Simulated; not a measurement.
# Timings for ZnGaSi2H3: MP2 and CCSD(T)

ZnGaSi2H3 has 7 atoms, and is taken here as neutral and with spin multiplicity 1. A run at the CCSD(T)/def2-SVP level (114 basis functions) needed 12 s, on 2 threads of an Intel Xeon 6975P-C (Granite Rapids). Every run below took under a minute.

Neighbour distances: Ga–Si 2.45 Å, Zn–Si 2.43 Å, Ga–H 1.58 Å, Si–H 1.54 Å. Single points, run with an electronic-structure code. Each run used 2 threads of an Intel Xeon 6975P-C (Granite Rapids).
- MP2 (def2-TZVPP, 238 functions; 24 frozen orbitals): 11 s; energy −4281.88347 hartree, correlation energy −1.30680 hartree
- CCSD(T) (def2-SVP, 114 functions; 24 frozen orbitals): 12 s; energy −4280.69636 hartree, correlation energy −0.81197 hartree

No cost ratio is given, since the runs differ in settings.

The CCSD(T)/def2-SVP run was launched with `dft run input.yaml --threads 2 --pin off --max-ram 4350MiB --events-out events.jsonl --progress --plain --runs-dir runs`.

Each time is the wall time of a single run on a host shared with other jobs, which makes it rough. The program was a development build of December 2026, and later builds may differ in speed. Unless noted, its times include a search for a lower state from other starts. The results hold for the settings shown, and need not be converged.
